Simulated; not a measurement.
Si3H10O: results and run times by method

Si3H10O has 14 atoms, and is taken here as neutral and with spin multiplicity 1. A run at the CCSD(T)/def2-TZVPP level (297 basis functions) needed 2.1 min, on 8 threads of an Arm Neoverse V1. Every run below took under five minutes.

Neighbour distances: Si–Si 2.34 Å, Si–O 1.65 Å, Si–H 1.48 to 1.49 Å, O–H 0.96 Å. No bond of normal length joins Si2H6 and SiH4O, which come within 3.01 Å. The geometry need not be a minimum. Single points, run with an electronic-structure code. Each run used 8 threads of an Arm Neoverse V1.

Method     Basis                       Energy (hartree)  Correlation energy (hartree)  HOMO–LUMO gap (eV)  Wall time  Notes
BLYP-D4    def2-TZVPP (297 functions)  −949.76914        –                             –                   1.6 s
PBE-D4     def2-TZVPP (297 functions)  −949.24234        –                             –                   1.6 s
B97M-V     def2-TZVPP (297 functions)  −949.54704        –                             –                   6.0 s
r²SCAN-D4  def2-TZVPP (297 functions)  −949.66925        –                             –                   3.0 s
HF         STO-3G (42 functions)       −936.45612        –                             –                   0.10 s
B3LYP-D4   def2-TZVPP (297 functions)  −949.88751        –                             –                   1.9 s
PBE0-D4    def2-TZVPP (297 functions)  −949.33968        –                             7.86                2.4 s
ωB97M-V    def2-TZVPP (297 functions)  −949.67019        –                             –                   6.0 s
B2PLYP     def2-TZVPP (297 functions)  −949.36836        –                             –                   4.2 s      16 frozen orbitals
MP2        def2-QZVPP (567 functions)  −948.30146        −0.69593                      –                   18 s       16 frozen orbitals
RPA@PBE    def2-TZVPP (297 functions)  −948.71759        −1.20949                      –                   4.0 s      16 frozen orbitals
CCSD(T)    def2-TZVPP (297 functions)  −948.31775        −0.74343                      –                   2.1 min    16 frozen orbitals

At the same numerical settings on the same kind of machine, B2PLYP/def2-TZVPP took about 2.7 times as long as PBE-D4/def2-TZVPP, RPA@PBE/def2-TZVPP about 2.6 times and CCSD(T)/def2-TZVPP about 80 times. No ratio to PBE-D4/def2-TZVPP is drawn for MP2/def2-QZVPP, since the runs differ in settings.

The CCSD(T)/def2-TZVPP run was launched with:
    dft run in.yaml --threads 8 --pin off --events-out ev --progress --plain --max-ram 19148MiB

Each time is the wall time of a single run on a shared host, where other jobs can slow it. The program was a development build of December 2026, and later builds may differ in speed. Unless noted, its times include a search for a lower state from other starts. Results belong to these settings; their convergence is not shown here.
